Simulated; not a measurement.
# CH4S2Si at 2 levels of theory: results, times and hardware

CH4S2Si (SMILES C1S[SiH2]S1) has 8 atoms, and is taken here as neutral and with spin multiplicity 1. A run at the r²SCAN-D4/def2-SVP level (88 basis functions) finished in 6.0 s, on 1 thread of an AMD EPYC (Zen 3).

Neighbour distances: Si–S 2.15 Å, C–S 1.83 Å, Si–H 1.45 Å, C–H 1.09 Å. Single points, computed with an electronic-structure code. Each one ran with 1 thread of an AMD EPYC (Zen 3).

| Method | Basis | Energy (hartree) | Wall time | Notes |
| --- | --- | --- | --- | --- |
| r²SCAN-D4 | def2-SVP (88 functions) | −1125.93920 | 6.0 s | no search from other starts |
| HF | STO-3G (36 functions) | −1111.72695 | 0.89 s |  |

No cost ratio is given, since the runs differ in settings.

The r²SCAN-D4/def2-SVP run was launched with `dft run input.yaml --threads 1 --pin off --max-ram 2610MiB --events-out events.jsonl --progress --plain --runs-dir runs`.

Times are wall-clock times, each measured once on a host shared with other jobs, which makes it rough. The times of the program are those of a development build of December 2026. Unless noted, its times include a search for a lower state from other starts. The results hold for the settings shown, and need not be converged.
